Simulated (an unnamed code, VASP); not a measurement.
Al8Si8C8N8: results and run times by method

The system is an interface cell of composition Al8Si8C8N8. A run at the HSE06 level (32 atoms, 3×4×1 k mesh) took 13 s in the unnamed code, on one NVIDIA H100 GPU and 5 threads of an AMD EPYC 7R13 (Zen 3).

Cell: 32 atoms, edges of 5.110, 3.114 and 21.328 Å, angles of 90°. Single points with forces, populations and analysis of states, computed with the unnamed code. Settings: a 3×4×1 k mesh; no spin polarisation. Each one ran with one NVIDIA H100 GPU and 5 threads of an AMD EPYC 7R13 (Zen 3).

Method  Basis        Gap (eV)  Largest force (eV/Å)  Wall time  Notes
r²SCAN  PAW, 500 eV  3.17      0.045                 2.8 s
HSE06   PAW, 420 eV  3.71      0.061                 13 s       also fields on a grid

No cost ratio is given, since the runs differ in settings.

Another structure of this composition: 32 atoms, edges of 3.105, 4.391 and 24.849 Å, angles of 90°. Single point with forces and stress, computed with VASP 6.6.1. Settings: plane waves to 520 eV with PAW (Al, C, N, Si); a 10×6×2 k mesh; no spin polarisation; PBE. Result: gap 1.47 eV, largest force 0.013 eV/Å.

Another structure of this composition, at the start: 32 atoms, edges of 3.107, 4.978 and 24.752 Å, angles of 90°, 59.9° and 90°. Relaxation of the atoms and part of the cell, run with the unnamed code. Further output: populations. Settings: plane waves to 500 eV with PAW; a 9×6×1 k mesh; no spin polarisation. r²SCAN took 83 s on 4 threads of an AMD EPYC 9R45 (Zen 5). Result: gap 3.09 eV.

The HSE06 run was launched with:
    dft run in.yaml --threads 5 --pin off --max-ram 38950MiB --runs-dir r --events-out ev --progress --plain --backend cuda --devices 0, --max-vram 37GiB

Times are wall-clock times, each measured once on a host shared with other jobs, which makes it rough. Other jobs may have used the GPU too. The unnamed code was a development build of December 2026, and later builds may differ in speed. Gaps lie between the cell's highest filled and lowest empty level on the k mesh. Results belong to these settings; their convergence is not shown here.
